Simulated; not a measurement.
# What PBE and r²SCAN cost for Mg2GeN3

The system is a crystal of composition Mg2GeN3. A run at the r²SCAN level (6 atoms, 12×12×4 k mesh) needed 28 s, on 1 thread of an Intel Xeon Platinum 8375C (Ice Lake). Every run below took under a minute.

Starting cell: 6 atoms, space group P3m1, edges of 3.085, 3.085 and 8.419 Å, angles of 90°, 90° and 120°, 11.57 Å³ per atom. Relaxation of cell and atoms, run with an electronic-structure code. Settings: plane waves to 420 eV with PAW; a 6×6×2 k mesh; no spin polarisation. PBE took 20 s on 1 thread of an Intel Xeon Platinum 8375C (Ice Lake). Result: relaxed volume 11.74 Å³/atom, no gap.

Another cell: 6 atoms, space group P3m1, edges of 3.093, 3.093 and 8.503 Å, angles of 90°, 90° and 120°, 11.74 Å³ per atom. Single point with forces and stress, computed with an electronic-structure code. Settings: plane waves to 500 eV with PAW; a 12×12×4 k mesh; no spin polarisation. r²SCAN took 28 s on 1 thread of an Intel Xeon Platinum 8375C (Ice Lake). Result: no gap, pressure −4.5 GPa, largest force 0.423 eV/Å.

The r²SCAN run was launched with `dft run input.yaml --threads 1 --pin off --max-ram 2560MiB --backend cpu --events-out ev --progress --plain --runs-dir out`.

Each time is the wall time of a single run on a host shared with other jobs, which makes it rough. The times of the program are those of a development build of December 2026. Results belong to these settings; their convergence is not shown here.
